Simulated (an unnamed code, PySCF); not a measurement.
# C2H5BrGeSi: results and run times by method

C2H5BrGeSi (SMILES [GeH3][C]#C[SiH2]Br) has 10 atoms, and is taken here as neutral and with spin multiplicity 1. A run at the CCSD(T)/def2-SVP level (135 basis functions) finished in 18 s in the unnamed code, on 4 threads of an Arm Neoverse V2.

Neighbour distances include: Si–Br 2.24 Å, Ge–C 1.91 Å, Si–C 1.83 Å, C–C 1.24 Å. Single points, computed with the unnamed code. Each run used 4 threads of an Arm Neoverse V2.
- MP2 (def2-TZVPP, 270 functions; 25 frozen orbitals): 7.8 s; energy −5016.35626 hartree, correlation energy −0.95334 hartree
- CCSD(T) (def2-SVP, 135 functions; 25 frozen orbitals): 18 s; energy −5015.49794 hartree, correlation energy −0.86736 hartree

No ratio is drawn from the two times, since the runs differ in settings.

Another geometry was used too. Neighbour distances include: Si–Br 2.23 Å, Ge–C 1.90 Å, Si–C 1.84 Å, C–C 1.21 Å. TDDFT calculation with polarisability, run with PySCF 2.14.0 (with in-house routines). Settings: def2-SVPD (183 functions); density fitting; PBE0 (6 singlets and 2 triplets). Result: lowest singlet excitation 5.50 eV, HOMO–LUMO gap 7.06 eV.

Neighbour distances include: Si–Br 2.23 Å, Ge–C 1.90 Å, Si–C 1.84 Å, C–C 1.21 Å. Single point, run with the unnamed code. Settings: def2-SVP (135 functions); no search from other starts. r²SCAN-D4 took 1.3 s on 4 threads of an Arm Neoverse V2. Result: energy −5019.04030 hartree.

The CCSD(T)/def2-SVP run was launched with `dft run input.yaml --threads 4 --pin off --max-ram 7830MiB --events-out events.jsonl --progress --plain --runs-dir runs`.

Times are wall-clock times, each measured once on a shared host, where other jobs can slow it. The times of the unnamed code are those of a development build of December 2026. Unless noted, its times include a search for a lower state from other starts. Results belong to these settings; their convergence is not shown here.
